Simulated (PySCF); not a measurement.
# Timings for C5H6O2S: ωB97X and PBE0

C5H6O2S (SMILES CSc1ccc(O)o1) has 14 atoms, and is taken here as neutral and with spin multiplicity 1. A TDDFT calculation at the PBE0/def2-SVPD level (221 basis functions) took 48 s in PySCF, on 1 thread of an Intel Xeon Platinum 8259CL (Cascade Lake).

Neighbour distances include: C–S 1.75 to 1.82 Å, C–O 1.34 to 1.36 Å, C–C 1.36 to 1.42 Å, O–H 0.96 Å. TDDFT calculations with polarisability, run with PySCF 2.14.0 (with in-house routines). Settings: density fitting. Each one ran with 1 thread of an Intel Xeon Platinum 8259CL (Cascade Lake).

| Method | Basis | Lowest singlet excitation (eV) | HOMO–LUMO gap (eV) | Wall time | Notes |
| --- | --- | --- | --- | --- | --- |
| PBE0 | def2-SVPD (221 functions) | 4.21 | 5.36 | 48 s | 6 singlets and 2 triplets |
| ωB97X | IGLO-II (225 functions) | 4.89 | 10.08 | 51 s | 1 singlet; also fields on a grid |

No cost ratio is given, since the runs differ in settings.

Times are wall-clock times, each measured once on a shared host, where other jobs can slow it. The results hold for the settings shown, and need not be converged.
